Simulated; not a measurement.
Cd7H20Te7: results and run times by method

Cd7H20Te7 has 34 atoms, and is taken here with a charge of +1 and with spin multiplicity 2. A run at the PBE0-D4/def2-TZVP level (750 basis functions) finished in 18 s, on one NVIDIA H100 GPU and 2 threads of an AMD EPYC 7R13 (Zen 3).

Neighbour distances: Cd–Te 2.90 to 3.21 Å, Cd–Cd 3.12 to 3.53 Å, Te–H 1.66 to 1.69 Å, Cd–H 1.68 to 1.93 Å. No bond of normal length joins Cd6H13Te4 and CdH7Te3, which come within 3.64 Å. Single points, run with an electronic-structure code. Settings: def2-TZVP (750 functions); unrestricted; no search from other starts; density fitting; core potential. Each one ran with one NVIDIA H100 GPU and 2 threads of an AMD EPYC 7R13 (Zen 3).

Method      Energy (hartree)  Wall time  Notes
PBE-D4      −3062.32957       11 s       started from an earlier run
PBE0-D4     −3062.38671       18 s
r²SCANh-D4  −3063.29628       22 s       started from an earlier run

No ratio to PBE-D4 is drawn for PBE0-D4 or r²SCANh-D4, because of different settings or a start from an earlier run.

The PBE0-D4 run was launched with:
    dft run in.yaml --threads 2 --pin off --events-out ev --progress --plain --max-ram 20480MiB --backend cuda --devices 0, --max-vram 18GiB

Each time is the wall time of a single run on a host shared with other jobs, which makes it rough. Other jobs may have used the GPU too. The program was a development build of December 2026, and later builds may differ in speed. The results hold for the settings shown, and need not be converged.
